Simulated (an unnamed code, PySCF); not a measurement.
# The cost of calculations on C6H8ClF

C6H8ClF (SMILES C=C1CCC1(Cl)CF) has 16 atoms, and is taken here as neutral and with spin multiplicity 1. A TDDFT calculation at the PBE0/def2-SVPD level (234 basis functions) finished in PySCF.

Neighbour distances: C–Cl 1.79 Å, C–F 1.37 Å, C–C 1.32 to 1.54 Å, C–H 1.08 to 1.10 Å. Single points, run with the unnamed code. Each one ran with 4 threads of an Intel Xeon Platinum 8259CL (Cascade Lake).

| Method | Basis | Energy (hartree) | Wall time | Notes |
| --- | --- | --- | --- | --- |
| r²SCAN-D4 | def2-SVP (156 functions) | −792.83625 | 2.1 s | no search from other starts |
| HF | STO-3G (52 functions) | −781.66101 | 0.36 s |  |

No ratio is drawn from the two times, since the runs differ in settings.

Neighbour distances: C–Cl 1.79 Å, C–F 1.37 Å, C–C 1.32 to 1.54 Å, C–H 1.08 to 1.10 Å. TDDFT calculation with polarisability and fields on a grid, computed with PySCF 2.14.0 (with in-house routines). Settings: def2-SVPD (234 functions); density fitting; PBE0 (6 singlets and 2 triplets). Result: lowest singlet excitation 6.08 eV, HOMO–LUMO gap 6.83 eV.

The r²SCAN-D4/def2-SVP run was launched with `dft run input.yaml --threads 4 --pin off --max-ram 7830MiB --events-out events.jsonl --progress --plain --runs-dir runs`.

Times are wall-clock times, each measured once on a host shared with other jobs, which makes it rough. The unnamed code was a development build of December 2026, and later builds may differ in speed. Unless noted, its times include a search for a lower state from other starts. Results belong to these settings; their convergence is not shown here.
